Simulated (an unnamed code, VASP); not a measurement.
# ScGe: results and run times by method

The system is a crystal of composition ScGe. A relaxation of cell and atoms at the r²SCAN level (2 atoms, 12×12×12 k mesh) finished in 14 s in the unnamed code, on 1 thread of an Intel Xeon 6975P-C (Granite Rapids).

Starting cell: 2 atoms, space group Pm-3m, edges of 3.371 Å, angles of 90°, 19.16 Å³ per atom. Relaxation of cell and atoms, run with the unnamed code. Settings: plane waves to 500 eV with PAW; a 12×12×12 k mesh; no spin polarisation. r²SCAN took 14 s on 1 thread of an Intel Xeon 6975P-C (Granite Rapids). Result: relaxed volume 19.26 Å³/atom, no gap.

Starting cell: 2 atoms, space group Pm-3m, edges of 3.338 Å, angles of 90°, 18.60 Å³ per atom. Relaxation of cell and atoms, run with VASP 6.6.1. Settings: plane waves to 500 eV with PAW (Ge_d, Sc_sv); a 12×12×12 k mesh; no spin polarisation; PBEsol with 1 MPI rank on an Intel Xeon Platinum 8375C (Ice Lake). Result: relaxed volume 18.68 Å³/atom, no gap.

The r²SCAN run was launched with `dft run input.yaml --threads 1 --pin off --max-ram 2560MiB --backend cpu --events-out ev --progress --plain --runs-dir out`.

Each time is the wall time of a single run on a shared host, where other jobs can slow it. The times of the unnamed code are those of a development build of December 2026. The results hold for the settings shown, and need not be converged.
